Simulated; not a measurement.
# How long does CCSD(T) take for BSiH4Cl?

BSiH4Cl has 7 atoms, and is taken here with a charge of +1 and with spin multiplicity 2. A run at the CCSD(T)/def2-QZVPP level (317 basis functions) needed 16 s, on one NVIDIA H100 GPU and 2 threads of an AMD EPYC 7R13 (Zen 3). Every run below took under a minute.

Neighbour distances: B–Cl 1.74 Å, B–Si 2.02 Å, Si–H 1.49 Å, B–H 1.19 Å. Single points, run with an electronic-structure code. Settings: unrestricted.

| Method | Basis | Energy (hartree) | Correlation energy (hartree) | Wall time | Hardware | Notes |
| --- | --- | --- | --- | --- | --- | --- |
| PBE-D4 | def2-TZVPP (171 functions) | −776.23372 | – | 2.7 s | 2 threads, AMD EPYC 7R13 (Zen 3) |  |
| r²SCAN-D4 | def2-TZVPP (171 functions) | −776.53810 | – | 5.5 s | 2 threads, AMD EPYC 7R13 (Zen 3) |  |
| B3LYP-D4 | def2-TZVPP (171 functions) | −776.66324 | – | 3.9 s | 2 threads, AMD EPYC 7R13 (Zen 3) |  |
| PBE0-D4 | def2-TZVPP (171 functions) | −776.29922 | – | 3.3 s | 2 threads, AMD EPYC 7R13 (Zen 3) |  |
| ωB97M-V | def2-TZVPP (171 functions) | −776.53377 | – | 12 s | 2 threads, AMD EPYC 7R13 (Zen 3) |  |
| B2PLYP | def2-TZVPP (171 functions) | −776.32660 | – | 6.0 s | 2 threads, AMD EPYC 7R13 (Zen 3) | 11 frozen orbitals |
| CCSD(T) | def2-TZVPP (171 functions) | −775.59462 | −0.46916 | 4.3 s | 1 × NVIDIA H100 + 2 threads, AMD EPYC 7R13 (Zen 3) | 11 frozen orbitals |
| CCSD(T) | def2-QZVPP (317 functions) | −775.64702 | −0.49841 | 16 s | 1 × NVIDIA H100 + 2 threads, AMD EPYC 7R13 (Zen 3) | 11 frozen orbitals |

No ratio to PBE-D4/def2-TZVPP is drawn for the higher levels, because of different hardware or settings or searches for a lower state.

The CCSD(T)/def2-QZVPP run was launched with `dft run in.yaml --threads 2 --pin off --events-out ev --progress --plain --max-ram 20480MiB --backend cuda --devices 0, --max-vram 18GiB`.

Times are wall-clock times, each measured once on a host shared with other jobs, which makes it rough. Other jobs may have used the GPU too. The program was a development build of December 2026, and later builds may differ in speed. Unless noted, its times include a search for a lower state from other starts. The results hold for the settings shown, and need not be converged.
